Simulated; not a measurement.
# MgSe at 3 levels of theory: results, times and hardware

The system is a crystal of composition MgSe. A run at the r²SCAN level (8 atoms, 4×6×4 k mesh) needed 38 s, on 4 threads of an Arm Neoverse V2, building on an earlier run. Every run below took under a minute.

Cell: 8 atoms, space group Pnma, edges of 6.891, 4.402 and 7.427 Å, angles of 90°, 28.17 Å³ per atom. Single points, run with an electronic-structure code. Settings: no spin polarisation. Each one ran with 4 threads of an Arm Neoverse V2.
- PBE (plane waves to 420 eV with PAW; 4×4×4 mesh; also forces and stress): 5.2 s; gap 2.39 eV, pressure 0.0 GPa, largest force 0.001 eV/Å
- PBEsol (plane waves to 420 eV with PAW; 4×6×4 mesh; also forces, stress, bands on a path, DOS, Bader charges, populations and fields on a grid): 49 s; gap 2.25 eV, pressure −1.2 GPa, largest force 0.049 eV/Å
- r²SCAN (plane waves to 500 eV with PAW; 4×6×4 mesh; started from an earlier run; also bands on a path): 38 s; gap 3.03 eV

No ratio to PBE is drawn for r²SCAN, since the runs differ in settings.

The r²SCAN run was launched with `dft run input.yaml --threads 4 --pin off --max-ram 8192MiB --backend cpu --events-out ev --progress --plain --runs-dir out`.

Times are wall-clock times, each measured once on a shared host, where other jobs can slow it. The times of the program are those of a development build of December 2026. Gaps are read on the k mesh, which can miss the band edges. Results belong to these settings; their convergence is not shown here.
